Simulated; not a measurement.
# CBF2Ga at 2 levels of theory: results, times and hardware

CBF2Ga has 5 atoms, and is taken here as neutral and with spin multiplicity 1. A run at the r²SCAN-D4/def2-SVP level (88 basis functions) finished in 2.5 s, on 1 thread of an Arm Neoverse V1. Every run below took under ten seconds.

Neighbour distances: Ga–F 1.76 Å, Ga–C 1.91 Å, B–F 1.29 Å, B–C 1.38 Å. Single points, run with an electronic-structure code. Each run used 1 thread of an Arm Neoverse V1.

| Method | Basis | Energy (hartree) | Wall time | Notes |
| --- | --- | --- | --- | --- |
| r²SCAN-D4 | def2-SVP (88 functions) | −2186.89631 | 2.5 s | no search from other starts |
| HF | STO-3G (38 functions) | −2158.63672 | 0.26 s |  |

No cost ratio is given, since the runs differ in settings.

The r²SCAN-D4/def2-SVP run was launched with `dft run input.yaml --threads 1 --pin off --max-ram 2610MiB --events-out events.jsonl --progress --plain --runs-dir runs`.

Each time is the wall time of a single run on a shared host, where other jobs can slow it. The program was a development build of December 2026, and later builds may differ in speed. Unless noted, its times include a search for a lower state from other starts. The results hold for the settings shown, and need not be converged.
